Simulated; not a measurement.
# Ag2Cl3 at 9 levels of theory: results, times and hardware

Ag2Cl3 has 5 atoms, and is taken here with a charge of −1 and with spin multiplicity 1. A run at the CCSD(T)/def2-SVPD level (149 basis functions) took 63 s, on 4 threads of an Arm Neoverse V1, building on an earlier run. Every run below took under five minutes.

Neighbour distances: Ag–Ag 3.58 Å, Ag–Cl 2.35 to 2.41 Å. Single points, run with an electronic-structure code. Settings: no search from other starts. Hardware for each run: 4 threads of an Arm Neoverse V1.

| Method | Basis | Energy (hartree) | Correlation energy (hartree) | HOMO–LUMO gap (eV) | Wall time | Notes |
| --- | --- | --- | --- | --- | --- | --- |
| LDA | def2-TZVPD (218 functions) | −1669.96334 | – | 3.71 | 1.4 s | core potential; started from an earlier run |
| PBE-D4 | def2-TZVPD (218 functions) | −1674.39204 | – | 3.78 | 2.9 s | core potential; started from an earlier run; also forces |
| r²SCAN-D4 | def2-TZVPD (218 functions) | −1674.93818 | – | 4.29 | 6.0 s | core potential; started from an earlier run |
| HF | STO-3G (81 functions) | −11657.08880 | – | 10.38 | 0.85 s |  |
| B3LYP-D4 | def2-TZVPD (218 functions) | −1675.08729 | – | 5.38 | 4.7 s | core potential; started from an earlier run |
| HSE06-D4 | def2-TZVPD (218 functions) | −1674.43755 | – | 5.13 | 4.2 s | core potential; started from an earlier run |
| PBE0-D4 | def2-TZVPD (218 functions) | −1674.46281 | – | 5.88 | 4.5 s | core potential; started from an earlier run |
| MP2 | def2-TZVPD (218 functions) | −1672.59832 | −1.54964 | – | 3.5 s | 15 frozen orbitals; core potential; started from an earlier run |
| CCSD(T) | def2-SVPD (149 functions) | −1671.73782 | −1.19652 | – | 63 s | 15 frozen orbitals; core potential; started from an earlier run |

No ratio to PBE-D4/def2-TZVPD is drawn for the higher levels, since the runs differ in settings.

The CCSD(T)/def2-SVPD run was launched with `dft run in.yaml --threads 4 --pin off --events-out ev --progress --plain --max-ram 4787MiB`.

Each time is the wall time of a single run on a host shared with other jobs, which makes it rough. The program was a development build of December 2026, and later builds may differ in speed. Results belong to these settings; their convergence is not shown here.
